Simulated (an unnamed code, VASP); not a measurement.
# How long does r²SCAN take for H2SeO3?

The system is a crystal of composition H2SeO3. A relaxation of cell and atoms at the r²SCAN+rVV10 level (6 atoms, 6×10×4 k mesh) finished in 4.4 min in the unnamed code, on 2 threads of an Arm Neoverse V1.

Starting cell: 6 atoms, space group Pm, edges of 4.162, 2.451 and 7.291 Å, angles of 90°, 97.6° and 90°, 12.29 Å³ per atom. Relaxation of cell and atoms, run with the unnamed code. Further output: fields on a grid. Settings: plane waves to 500 eV with PAW; a 6×10×4 k mesh; no spin polarisation. r²SCAN+rVV10 took 4.4 min on 2 threads of an Arm Neoverse V1. Result: relaxed volume 11.16 Å³/atom, gap 0.26 eV.

The cell is the same as at the start above. Single point with forces, stress and fields on a grid, computed with VASP 6.6.1. Settings: plane waves to 600 eV with PAW (H, O, Se); a 6×8×4 k mesh; no spin polarisation; PBEsol. Result: gap 0.42 eV, pressure 0.4 GPa, largest force 0.355 eV/Å.

The r²SCAN+rVV10 run was launched with `dft run input.yaml --threads 2 --pin off --max-ram 2211MiB --backend cpu --events-out ev --progress --plain --runs-dir out`.

Times are wall-clock times, each measured once on a shared host, where other jobs can slow it. The times of the unnamed code are those of a development build of December 2026. Gaps are read on the k mesh, which can miss the band edges. Results belong to these settings; their convergence is not shown here.
